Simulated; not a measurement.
# How long does CCSD(T) take for Li3N?

Li3N has 4 atoms, and is taken here as neutral and with spin multiplicity 1. A run at the CCSD(T)/def2-TZVPD level (88 basis functions) took 2.5 s, on 4 threads of an Arm Neoverse V1, building on an earlier run. Every run below took under ten seconds.

Neighbour distances: Li–N 1.72 Å, Li–Li 2.98 Å. Single points, run with an electronic-structure code. Settings: no search from other starts. Each run used 4 threads of an Arm Neoverse V1.

| Method | Basis | Energy (hartree) | Correlation energy (hartree) | HOMO–LUMO gap (eV) | Wall time | Notes |
| --- | --- | --- | --- | --- | --- | --- |
| LDA | def2-TZVP (73 functions) | −76.46626 | – | 1.19 | 0.30 s | started from an earlier run |
| PBE-D4 | def2-TZVP (73 functions) | −77.17953 | – | 1.08 | 0.45 s | started from an earlier run |
| r²SCAN-D4 | def2-TZVP (73 functions) | −77.25891 | – | 1.47 | 0.91 s | started from an earlier run |
| HF | 6-31G (36 functions) | −76.72067 | – | 5.60 | 0.10 s |  |
| B3LYP-D4 | 6-31G (36 functions) | −77.29632 | – | 2.06 | 0.40 s |  |
| LC-ωPBE | def2-TZVP (73 functions) | −77.21012 | – | 5.98 | 0.60 s | started from an earlier run |
| ωB97X-V | def2-TZVP (73 functions) | −77.26074 | – | 5.67 | 1.6 s | started from an earlier run |
| PBE-QIDH | def2-TZVP (73 functions) | −77.17804 | – | – | 0.60 s | 1 frozen orbital; started from an earlier run |
| MP2 | def2-TZVP (73 functions) | −77.12618 | −0.37110 | – | 0.36 s | 1 frozen orbital; started from an earlier run |
| RPA@PBE | def2-TZVP (73 functions) | −77.33566 | −0.60138 | – | 0.86 s | 1 frozen orbital; started from an earlier run |
| CCSD(T) | def2-TZVPD (88 functions) | −77.15386 | −0.39667 | – | 2.5 s | 1 frozen orbital; started from an earlier run |

No ratio to PBE-D4/def2-TZVP is drawn for the higher levels, because of different settings or a start from an earlier run.

The CCSD(T)/def2-TZVPD run was launched with `dft run in.yaml --threads 4 --pin off --events-out ev --progress --plain --max-ram 3916MiB`.

Each time is the wall time of a single run on a host shared with other jobs, which makes it rough. The program was a development build of December 2026, and later builds may differ in speed. The results hold for the settings shown, and need not be converged.
